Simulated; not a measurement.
# What PBE and CCSD(T) cost for C7H6MoO5Se

C7H6MoO5Se has 20 atoms, and is taken here as neutral and with spin multiplicity 1. A run at the CCSD(T)/def2-SVP level (261 basis functions) took 37 s, on one NVIDIA H100 GPU and 2 threads of an AMD EPYC 7R13 (Zen 3), building on an earlier run. Every run below took under a minute.

Neighbour distances include: Mo–Se 2.67 Å, Mo–C 1.99 to 2.05 Å, C–Se 1.95 Å, C–O 1.15 to 1.16 Å. Single points, computed with an electronic-structure code. Settings: no search from other starts. Each run used one NVIDIA H100 GPU and 2 threads of an AMD EPYC 7R13 (Zen 3).

| Method | Basis | Energy (hartree) | Correlation energy (hartree) | HOMO–LUMO gap (eV) | Dipole (D) | Wall time | Notes |
| --- | --- | --- | --- | --- | --- | --- | --- |
| PBE-D4 | def2-TZVP (496 functions) | −3115.66918 | – | 2.93 | 5.46 | 6.5 s | density fitting; core potential; started from an earlier run; also forces |
| r²SCAN-D4 | def2-TZVP (496 functions) | −3116.38469 | – | 3.18 | – | 7.5 s | density fitting; core potential; started from an earlier run |
| HF | STO-3G (111 functions) | −6944.01899 | – | 9.21 | – | 3.0 s |  |
| PBE0-D4 | def2-TZVP (496 functions) | −3115.66683 | – | 4.62 | 5.56 | 8.0 s | density fitting; core potential; started from an earlier run; also forces |
| B2PLYP | def2-TZVP (496 functions) | −3115.73353 | – | – | – | 8.5 s | 21 frozen orbitals; density fitting; core potential; started from an earlier run |
| MP2 | def2-TZVP (496 functions) | −3113.67206 | −3.04814 | – | – | 7.0 s | 21 frozen orbitals; core potential; started from an earlier run |
| RPA@PBE | def2-TZVP (496 functions) | −3114.90411 | −4.48012 | – | – | 12 s | 21 frozen orbitals; core potential; started from an earlier run |
| CCSD(T) | def2-SVP (261 functions) | −3112.11989 | −2.58912 | – | – | 37 s | 21 frozen orbitals; core potential; started from an earlier run |

No ratio to PBE-D4/def2-TZVP is drawn for the higher levels, because of different settings or a start from an earlier run.

The CCSD(T)/def2-SVP run was launched with `dft run in.yaml --threads 2 --pin off --events-out ev --progress --plain --max-ram 22528MiB --backend cuda --devices 0, --max-vram 18GiB`.

Each time is the wall time of a single run on a shared host, where other jobs can slow it. Other jobs may have used the GPU too. The program was a development build of December 2026, and later builds may differ in speed. Results belong to these settings; their convergence is not shown here.
